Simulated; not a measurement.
# What PBE and CCSD(T) cost for C2H5AlO

C2H5AlO has 9 atoms, and is taken here as neutral and with spin multiplicity 1. A run at the CCSD(T)/def2-TZVPP level (205 basis functions) finished in 70 s, on 2 threads of an Arm Neoverse V2.

Neighbour distances: Al–C 1.91 Å, C–O 1.33 to 1.42 Å, Al–H 1.60 Å, C–H 1.09 to 1.11 Å. Single points, computed with an electronic-structure code. Settings: def2-TZVPP (205 functions). Hardware for each run: 2 threads of an Arm Neoverse V2.

| Method | Energy (hartree) | Correlation energy (hartree) | HOMO–LUMO gap (eV) | Wall time | Notes |
| --- | --- | --- | --- | --- | --- |
| PBE-D4 | −396.51246 | – | – | 2.1 s |  |
| r²SCAN-D4 | −396.71272 | – | – | 4.5 s |  |
| B3LYP-D4 | −396.86608 | – | – | 2.8 s |  |
| PBE0-D4 | −396.53426 | – | 3.17 | 3.0 s |  |
| ωB97M-V | −396.73531 | – | – | 9.5 s |  |
| CCSD(T) | −396.08435 | −0.72028 | – | 70 s | 8 frozen orbitals |

On like hardware and at like settings, r²SCAN-D4 took about 2.1 times as long as PBE-D4, ωB97M-V about 4.5 times and CCSD(T) about 33 times.

The CCSD(T) run was launched with `dft run in.yaml --threads 2 --pin off --events-out ev --progress --plain --max-ram 4352MiB`.

Each time is the wall time of a single run on a host shared with other jobs, which makes it rough. The times of the program are those of a development build of December 2026. Unless noted, its times include a search for a lower state from other starts. The results hold for the settings shown, and need not be converged.
